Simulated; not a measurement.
# Timings for Al2H2: PBE, CCSD(T) and more

Al2H2 has 4 atoms, and is taken here as neutral and with spin multiplicity 3, which need not be its ground state. A run at the CCSD(T)/def2-TZVPP level (112 basis functions) took 2.4 s, on 4 threads of an Arm Neoverse V1, building on an earlier run.

Neighbour distances: Al–Al 2.62 Å, Al–H 1.76 Å. Single points, run with an electronic-structure code. Settings: unrestricted; started from an earlier run. Each one ran with 4 threads of an Arm Neoverse V1.

| Method | Basis | Energy (hartree) | Correlation energy (hartree) | Wall time | Notes |
| --- | --- | --- | --- | --- | --- |
| LDA | def2-TZVP (86 functions) | −483.86943 | – | 0.35 s | no search from other starts |
| PBE-D4 | def2-TZVP (86 functions) | −485.71780 | – | 0.70 s | no search from other starts |
| r²SCAN-D4 | def2-TZVP (86 functions) | −485.93143 | – | 1.8 s | no search from other starts |
| B3LYP-D4 | def2-TZVP (86 functions) | −486.03435 | – | 0.80 s | no search from other starts |
| PBE0-D4 | def2-TZVP (86 functions) | −485.75743 | – | 1.1 s |  |
| r²SCANh-D4 | def2-TZVP (86 functions) | −485.92639 | – | 1.8 s | no search from other starts |
| B2PLYP | def2-TZVP (86 functions) | −485.74068 | – | 1.2 s | 10 frozen orbitals; no search from other starts |
| MP2 | def2-TZVP (86 functions) | −485.04780 | −0.12359 | 0.55 s | 10 frozen orbitals; no search from other starts |
| RPA@PBE | def2-TZVP (86 functions) | −485.19539 | −0.30019 | 0.90 s | 10 frozen orbitals; no search from other starts |
| CCSD(T) | def2-TZVPP (112 functions) | −485.10169 | −0.17693 | 2.4 s | 10 frozen orbitals; no search from other starts |

No ratio to PBE-D4/def2-TZVP is drawn for the higher levels, because of different settings or a start from an earlier run. The T1 diagnostic reaches 0.087, so coupled cluster is less dependable here than usual.

The CCSD(T)/def2-TZVPP run was launched with `dft run in.yaml --threads 4 --pin off --events-out ev --progress --plain --max-ram 3916MiB`.

Times are wall-clock times, each measured once on a shared host, where other jobs can slow it. The program was a development build of December 2026, and later builds may differ in speed. Unless noted, its times include a search for a lower state from other starts. The results hold for the settings shown, and need not be converged.
